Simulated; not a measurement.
The cost of calculations on CH5GeN

CH5GeN has 8 atoms, and is taken here as neutral and with spin multiplicity 1. A run at the CCSD(T)/def2-TZVPP level (180 basis functions) finished in 76 s, on 2 threads of an Arm Neoverse V1. Every run below took under five minutes.

Neighbour distances: C–N 1.25 Å, Ge–H 1.59 Å, N–H 1.02 Å, C–H 1.09 to 1.13 Å. No bond of normal length joins CH3N and GeH2, which come within 2.09 Å. Single points, run with an electronic-structure code. Settings: def2-TZVPP (180 functions). Each one ran with 2 threads of an Arm Neoverse V1.

Method     Energy (hartree)  Correlation energy (hartree)  HOMO–LUMO gap (eV)  Wall time  Notes
PBE-D4     −2172.38091       –                             –                   2.1 s
r²SCAN-D4  −2172.74393       –                             –                   4.5 s
B3LYP-D4   −2172.87907       –                             –                   3.1 s
PBE0-D4    −2172.43559       –                             4.18                3.1 s
ωB97M-V    −2172.64754       –                             –                   10 s
CCSD(T)    −2171.21746       −0.67851                      –                   76 s       11 frozen orbitals

On like hardware and at like settings, r²SCAN-D4 took about 2.1 times as long as PBE-D4, ωB97M-V about 4.7 times and CCSD(T) about 36 times.

The CCSD(T) run was launched with:
    dft run in.yaml --threads 2 --pin off --events-out ev --progress --plain --max-ram 4352MiB

Times are wall-clock times, each measured once on a host shared with other jobs, which makes it rough. The times of the program are those of a development build of December 2026. Unless noted, its times include a search for a lower state from other starts. Results belong to these settings; their convergence is not shown here.
